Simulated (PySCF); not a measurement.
What PBE0 and B3LYP cost for C14H14O4S2

C14H14O4S2 (SMILES Cc1ccc(S(=O)(=O)S(=O)(=O)c2ccc(C)cc2)cc1) has 34 atoms, and is taken here as neutral and with spin multiplicity 1. An NMR calculation at the B3LYP/pcSseg-2 level (930 basis functions) took 3.6 min in PySCF, on 4 threads of an Arm Neoverse N1. Every run below took under five minutes.

Neighbour distances include: S–S 2.23 Å, S–O 1.46 Å, C–S 1.76 Å, C–C 1.39 to 1.50 Å. NMR calculations, computed with PySCF 2.14.0 (with in-house routines). Settings: pcSseg-2 (930 functions); density fitting. Hardware for each run: 4 threads of an Arm Neoverse N1.

Method  Mean C shielding (ppm)  Mean H shielding (ppm)  HOMO–LUMO gap (eV)  Wall time
B3LYP   52.7                    25.82                   5.20                3.6 min
PBE0    58.0                    25.62                   5.54                3.7 min

No ratio is drawn from the two times, since the runs differ in settings.

Each time is the wall time of a single run on a shared host, where other jobs can slow it. Results belong to these settings; their convergence is not shown here.
